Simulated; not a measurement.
What PBE and CCSD(T) cost for SiPH2OF

SiPH2OF has 6 atoms, and is taken here with a charge of +1 and with spin multiplicity 2. A run at the CCSD(T)/def2-TZVPP level (174 basis functions) needed 3.5 min, on 2 threads of an Arm Neoverse V1. Every run below took under five minutes.

Neighbour distances: Si–F 1.62 Å, P–O 1.66 Å, Si–O 1.64 Å, P–H 1.42 to 1.43 Å. Single points, computed with an electronic-structure code. Settings: unrestricted. Each run used 2 threads of an Arm Neoverse V1.

Method     Basis                       Energy (hartree)  Correlation energy (hartree)  Wall time  Notes
PBE-D4     def2-TZVPP (174 functions)  −806.48067        –                             7.0 s
r²SCAN-D4  def2-TZVPP (174 functions)  −806.82068        –                             17 s
B3LYP-D4   def2-TZVPP (174 functions)  −806.99686        –                             10 s
PBE0-D4    def2-TZVPP (174 functions)  −806.51968        –                             7.0 s
ωB97M-V    def2-TZVPP (174 functions)  −806.85920        –                             45 s
B2PLYP     def2-TZVPP (174 functions)  −806.60498        –                             19 s       12 frozen orbitals
MP2        def2-QZVPP (314 functions)  −805.78321        −0.75827                      66 s       12 frozen orbitals
CCSD(T)    def2-TZVPP (174 functions)  −805.75523        −0.75849                      3.5 min    12 frozen orbitals

No ratio to PBE-D4/def2-TZVPP is drawn for the higher levels, because of different settings or searches for a lower state.

The CCSD(T)/def2-TZVPP run was launched with:
    dft run in.yaml --threads 2 --pin off --events-out ev --progress --plain --max-ram 4352MiB

Each time is the wall time of a single run on a host shared with other jobs, which makes it rough. The program was a development build of December 2026, and later builds may differ in speed. Unless noted, its times include a search for a lower state from other starts. The results hold for the settings shown, and need not be converged.
